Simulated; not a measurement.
# BPH6O3 at 2 levels of theory: results, times and hardware

BPH6O3 (SMILES [H]P([H])([H])(O)OBO) has 11 atoms, and is taken here as neutral and with spin multiplicity 3, which need not be its ground state. A run at the PBE0/def2-TZVPD level (254 basis functions) needed 23 s, on 2 threads of an Arm Neoverse V2.

Neighbour distances include: P–O 1.64 to 1.73 Å, B–O 1.35 to 1.36 Å, P–H 1.41 to 1.47 Å, O–H 0.97 Å. Single point, computed with an electronic-structure code. Settings: def2-TZVPD (254 functions); unrestricted. PBE0 took 23 s on 2 threads of an Arm Neoverse V2. Result: energy −595.06953 hartree.

Another geometry was used too. Neighbour distances include: P–O 1.65 to 1.73 Å, B–O 1.36 Å, P–H 1.42 to 1.47 Å, O–H 0.97 Å. Single point, run with an electronic-structure code. Settings: def2-SVP (104 functions); unrestricted; no search from other starts. r²SCAN-D4 took 4.8 s on 2 threads of an Arm Neoverse V2. Result: energy −594.86544 hartree.

The PBE0/def2-TZVPD run was launched with `dft run input.yaml --threads 2 --pin off --max-ram 5220MiB --events-out events.jsonl --progress --plain --runs-dir runs`.

Each time is the wall time of a single run on a host shared with other jobs, which makes it rough. The times of the program are those of a development build of December 2026. Unless noted, its times include a search for a lower state from other starts. The results hold for the settings shown, and need not be converged.
